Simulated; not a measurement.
# Ga16As16H2O: results and run times by method

The system is a slab of composition Ga16As16H2O. A run at the HSE06-D3(BJ) level (35 atoms, 2×2×1 k mesh) needed 38 s, on one NVIDIA H100 GPU and 4 threads of an AMD EPYC 7R13 (Zen 3). Every run below took under a minute.

Cell: 35 atoms, edges of 7.995, 11.306 and 21.496 Å, angles of 90°. Single points, run with an electronic-structure code. Settings: a 2×2×1 k mesh; no spin polarisation. Each one ran with one NVIDIA H100 GPU and 4 threads of an AMD EPYC 7R13 (Zen 3).

| Method | Basis | Gap (eV) | Largest force (eV/Å) | Wall time | Notes |
| --- | --- | --- | --- | --- | --- |
| PBE-D3(BJ) | PAW, 420 eV | 0.54 | 1.455 | 2.8 s | also forces |
| revPBE-D3(BJ) | PAW, 420 eV | 0.58 | 1.449 | 2.5 s | also forces |
| r²SCAN+rVV10 | PAW, 500 eV | 0.73 | 1.670 | 15 s | also forces |
| HSE06-D3(BJ) | PAW, 420 eV | 1.14 | – | 38 s |  |

No ratio to PBE-D3(BJ) is drawn for r²SCAN+rVV10 or HSE06-D3(BJ), since the runs differ in settings. The gap is 0.60 eV wider with HSE06-D3(BJ) than with PBE-D3(BJ). The forces show that the atoms are well away from equilibrium.

Times are wall-clock times, each measured once on a host shared with other jobs, which makes it rough. Other jobs may have used the GPU too. The program was a development build of December 2026, and later builds may differ in speed. Gaps lie between the cell's highest filled and lowest empty level on the k mesh. The results hold for the settings shown, and need not be converged.
